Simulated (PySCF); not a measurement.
What BHandHLYP and ωB97X cost for C5H11AlO

C5H11AlO (SMILES C[C](C)(C)[AlH2-][C]#[O+]) has 18 atoms, and is taken here as neutral and with spin multiplicity 1. A run at the ωB97X-D3(BJ)/ma-def2-TZVP level (317 basis functions) needed 31 s in PySCF, on 1 thread of an Arm Neoverse V1. Every run below took under a minute.

Neighbour distances include: Al–C 2.01 to 2.15 Å, C–O 1.12 Å, C–C 1.53 Å, Al–H 1.60 Å. Single points, run with PySCF 2.14.0 (with in-house routines). Settings: density fitting. Each one ran with 1 thread of an Arm Neoverse V1.

Method        Basis                         Energy (hartree)  HOMO–LUMO gap (eV)  Dipole (D)  Wall time
BHandHLYP     aug-pcseg-1 (264 functions)   −514.56082        6.80                1.82        37 s
ωB97X-D3(BJ)  ma-def2-TZVP (317 functions)  −515.05262        9.05                2.02        31 s

No ratio is drawn from the two times, since the runs differ in settings.

Each time is the wall time of a single run on a host shared with other jobs, which makes it rough. The results hold for the settings shown, and need not be converged.
